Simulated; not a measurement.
How long does r²SCAN take for AlSiH2ClF?

AlSiH2ClF (SMILES F[SiH][AlH][Cl]) has 6 atoms, and is taken here as neutral and with spin multiplicity 2. A run at the r²SCAN-D4/def2-SVP level (78 basis functions) took 2.2 s, on 1 thread of an Intel Xeon 6975P-C (Granite Rapids). Every run below took under ten seconds.

Neighbour distances include: Al–Cl 2.03 Å, Al–Si 2.40 Å, Si–F 1.64 Å, Si–H 1.48 Å. Single points, computed with an electronic-structure code. Settings: unrestricted. Each one ran with 1 thread of an Intel Xeon 6975P-C (Granite Rapids).

Method     Basis                    Energy (hartree)  Wall time  Notes
r²SCAN-D4  def2-SVP (78 functions)  −1092.71252       2.2 s      no search from other starts
HF         STO-3G (34 functions)    −1078.45586       0.22 s

No ratio is drawn from the two times, since the runs differ in settings.

The r²SCAN-D4/def2-SVP run was launched with:
    dft run input.yaml --threads 1 --pin off --max-ram 2610MiB --events-out events.jsonl --progress --plain --runs-dir runs

Each time is the wall time of a single run on a host shared with other jobs, which makes it rough. The program was a development build of December 2026, and later builds may differ in speed. Unless noted, its times include a search for a lower state from other starts. Results belong to these settings; their convergence is not shown here.
